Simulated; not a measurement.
# Timings for InSi2H6F: LDA and CAM-B3LYP

InSi2H6F (SMILES [F][InH][SiH2][SiH3]) has 10 atoms, and is taken here as neutral and with spin multiplicity 3, which need not be its ground state. A run at the CAM-B3LYP-D4/STO-3G level (56 basis functions) finished in 4.5 s, on 4 threads of an Arm Neoverse V2.

Neighbour distances include: In–Si 2.56 Å, In–F 1.97 Å, Si–Si 2.34 Å, In–H 1.71 Å. Single points, run with an electronic-structure code. Each run used 4 threads of an Arm Neoverse V2.
- LDA (def2-TZVPP, 249 functions; restricted open-shell; core potential; also forces): 6.5 s; energy −869.18881 hartree, dipole 3.58 D
- CAM-B3LYP-D4 (STO-3G, 56 functions; unrestricted; scalar-relativistic): 4.5 s; energy −6456.27247 hartree

No ratio is drawn from the two times, since the runs differ in settings.

The CAM-B3LYP-D4/STO-3G run was launched with `dft run in.yaml --threads 4 --pin off --events-out ev --progress --plain --max-ram 10444MiB`.

Times are wall-clock times, each measured once on a shared host, where other jobs can slow it. The program was a development build of December 2026, and later builds may differ in speed. Unless noted, its times include a search for a lower state from other starts. Results belong to these settings; their convergence is not shown here.
